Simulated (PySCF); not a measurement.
# C4N4NpO2: results and run times by method

C4N4NpO2 has 11 atoms, and is taken here with a charge of −1 and with spin multiplicity 1. A run at the B3LYP level (227 basis functions) needed 26 s in PySCF, on 4 threads of an Arm Neoverse V2, building on an earlier run.

Neighbour distances: Np–O 1.72 Å, Np–C 2.38 Å, C–N 1.17 Å. Single points with forces, computed with PySCF 2.14.0. Settings: Np Stuttgart RSC 1997 with ECP60, O def2-SVP, C def2-SVP, N def2-SVP (227 functions); density fitting; started from an earlier run. Each one ran with 4 threads of an Arm Neoverse V2.
- revPBE: 26 s; energy −1035.97995 hartree, HOMO–LUMO gap 1.34 eV
- HF: 19 s; energy −1031.10953 hartree, HOMO–LUMO gap 11.20 eV
- B3LYP: 26 s; energy −1036.03375 hartree, HOMO–LUMO gap 3.44 eV
- TPSSh: 39 s; energy −1035.82979 hartree, HOMO–LUMO gap 2.42 eV

No ratio to revPBE is drawn for B3LYP or TPSSh, because of a start from an earlier run.

The B3LYP run was launched with `OMP_NUM_THREADS=4 python run.py`.

Times are wall-clock times, each measured once on a host shared with other jobs, which makes it rough. Results belong to these settings; their convergence is not shown here.
